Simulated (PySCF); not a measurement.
# What M06-L and TPSSh cost for HoH4O4

HoH4O4 has 9 atoms, and is taken here with a charge of −1 and with spin multiplicity 1. A run at the TPSSh level (109 basis functions) needed 18 s in PySCF, on 2 threads of an Intel Xeon Platinum 8375C (Ice Lake), building on an earlier run. Every run below took under a minute.

Neighbour distances: Ho–O 2.10 Å, O–H 0.95 Å. Single points with forces, computed with PySCF 2.14.0. Settings: Ho lcecp-1-SVP with ECP56, O def2-SVP, H def2-SVP (109 functions); density fitting; 10 f electrons in the core, outside the multiplicity; started from an earlier run. Each run used 2 threads of an Intel Xeon Platinum 8375C (Ice Lake).

| Method | Energy (hartree) | HOMO–LUMO gap (eV) | Wall time |
| --- | --- | --- | --- |
| M06-L | −340.96656 | 5.62 | 19 s |
| TPSSh | −340.98503 | 5.46 | 18 s |

No cost ratio is given, because of a start from an earlier run.

The TPSSh run was launched with `OMP_NUM_THREADS=2 python run.py`.

Times are wall-clock times, each measured once on a shared host, where other jobs can slow it. Results belong to these settings; their convergence is not shown here.
